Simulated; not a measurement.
# What r²SCAN and CCSD(T) cost for AlSiPH3

AlSiPH3 (SMILES [AlH]1[SiH]=[PH+]1) has 6 atoms, and is taken here with a charge of +1 and with spin multiplicity 1. A run at the CCSD(T)/def2-TZVP level (129 basis functions) needed 3.3 s, on 2 threads of an Intel Xeon 6975P-C (Granite Rapids).

Neighbour distances include: Si–P 2.09 Å, Al–P 2.27 Å, Al–Si 2.38 Å, P–H 1.42 Å. Single points, run with an electronic-structure code. Each run used 2 threads of an Intel Xeon 6975P-C (Granite Rapids).
- PBE0 (def2-TZVPD, 156 functions; also forces): 2.2 s; energy −874.43217 hartree, HOMO–LUMO gap 5.33 eV
- CCSD(T) (def2-TZVP, 129 functions; 15 frozen orbitals): 3.3 s; energy −873.43763 hartree, correlation energy −0.36403 hartree

No ratio is drawn from the two times, since the runs differ in settings.

Another geometry was used too. Neighbour distances include: Si–P 2.44 Å, Al–P 2.31 Å, Al–Si 2.49 Å, P–H 1.44 Å. Single point, computed with an electronic-structure code. Settings: def2-SVP (69 functions); no search from other starts. r²SCAN-D4 took 0.66 s on 2 threads of an Intel Xeon 6975P-C (Granite Rapids). Result: energy −874.37909 hartree, HOMO–LUMO gap 1.47 eV.

The CCSD(T)/def2-TZVP run was launched with `dft run input.yaml --threads 2 --pin off --max-ram 4350MiB --events-out events.jsonl --progress --plain --runs-dir runs`.

Each time is the wall time of a single run on a host shared with other jobs, which makes it rough. The times of the program are those of a development build of December 2026. Unless noted, its times include a search for a lower state from other starts. The results hold for the settings shown, and need not be converged.
